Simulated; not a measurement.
What PBE and CCSD(T) cost for Pb3S3

Pb3S3 has 6 atoms, and is taken here with a charge of +1 and with spin multiplicity 2. A run at the CCSD(T)/def2-SVP level (132 basis functions) finished in 2.2 min, on 4 threads of an Arm Neoverse V1, building on an earlier run. Every run below took under five minutes.

Neighbour distances: Pb–Pb 3.36 Å, Pb–S 2.59 to 2.87 Å. Single points, computed with an electronic-structure code. Settings: unrestricted; no search from other starts; core potential. Each one ran with 4 threads of an Arm Neoverse V1.

Method     Basis                      Energy (hartree)  Correlation energy (hartree)  Wall time  Notes
PBE-D4     def2-TZVP (261 functions)  −1772.84783       –                             23 s       started from an earlier run
r²SCAN-D4  def2-TZVP (261 functions)  −1773.42699       –                             62 s       started from an earlier run
PBE0-D4    def2-TZVP (261 functions)  −1772.82314       –                             4.0 min
CCSD(T)    def2-SVP (132 functions)   −1768.40012       −0.70782                      2.2 min    27 frozen orbitals; started from an earlier run

No ratio to PBE-D4/def2-TZVP is drawn for r²SCAN-D4/def2-TZVP, PBE0-D4/def2-TZVP or CCSD(T)/def2-SVP, because of different settings or a start from an earlier run.

The CCSD(T)/def2-SVP run was launched with:
    dft run in.yaml --threads 4 --pin off --events-out ev --progress --plain --max-ram 4787MiB

Each time is the wall time of a single run on a shared host, where other jobs can slow it. The times of the program are those of a development build of December 2026. The results hold for the settings shown, and need not be converged.
